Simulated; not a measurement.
The cost of calculations on CuH4

CuH4 has 5 atoms, and is taken here as neutral and with spin multiplicity 4, which need not be its ground state. A run at the CCSDT(Q)/def2-SVP level (51 basis functions) finished in 2.8 min, on 1 thread of an Arm Neoverse V2. Every run below took under five minutes.

Neighbour distances: Cu–H 1.57 Å. Single points, run with an electronic-structure code.

Method    Basis                       Energy (hartree)  Correlation energy (hartree)  Wall time  Hardware                                            Notes
PBE       def2-TZVPP (120 functions)  −1642.33713       –                             18 s       1 × NVIDIA H100 + 2 threads, AMD EPYC 7R13 (Zen 3)  unrestricted
revPBE    def2-TZVPP (120 functions)  −1642.49424       –                             10 s       1 × NVIDIA H100 + 2 threads, AMD EPYC 7R13 (Zen 3)  unrestricted
r²SCAN    def2-TZVPP (120 functions)  −1642.58720       –                             14 s       1 × NVIDIA H100 + 2 threads, AMD EPYC 7R13 (Zen 3)  unrestricted
HF        def2-TZVPP (120 functions)  −1640.96124       –                             30 s       1 thread, AMD EPYC 7R13 (Zen 3)                     unrestricted
B3LYP     def2-TZVPP (120 functions)  −1642.64220       –                             6.5 s      1 × NVIDIA H100 + 2 threads, AMD EPYC 7R13 (Zen 3)  unrestricted
PBE0      def2-TZVPP (120 functions)  −1642.34240       –                             5.5 s      1 × NVIDIA H100 + 2 threads, AMD EPYC 7R13 (Zen 3)  unrestricted
ωB97M-V   def2-TZVPP (120 functions)  −1642.46365       –                             11 s       1 × NVIDIA H100 + 2 threads, AMD EPYC 7R13 (Zen 3)  unrestricted
B2PLYP    def2-TZVPP (120 functions)  −1642.28147       –                             5.5 s      1 × NVIDIA H100 + 2 threads, AMD EPYC 7R13 (Zen 3)  9 frozen orbitals; unrestricted
RPA@PBE   def2-TZVPP (120 functions)  −1641.64908       −0.76507                      9.0 s      1 × NVIDIA H100 + 2 threads, AMD EPYC 7R13 (Zen 3)  9 frozen orbitals; unrestricted
CCSD(T)   STO-3G (22 functions)       −1622.61452       −0.10736                      7.5 s      1 thread, Arm Neoverse V2                           5 frozen orbitals; unrestricted; also forces
CCSDT(Q)  def2-SVP (51 functions)     −1641.00751       −0.31279                      2.8 min    1 thread, Arm Neoverse V2                           9 frozen orbitals; restricted open-shell

No ratio to PBE/def2-TZVPP is drawn for the higher levels, because of different hardware or settings or searches for a lower state.

The CCSDT(Q)/def2-SVP run was launched with:
    dft run in.yaml --threads 1 --pin off --events-out ev --progress --plain --max-ram 2393MiB

Times are wall-clock times, each measured once on a shared host, where other jobs can slow it. Other jobs may have used the GPU too. The times of the program are those of a development build of December 2026. Unless noted, its times include a search for a lower state from other starts. Results belong to these settings; their convergence is not shown here.
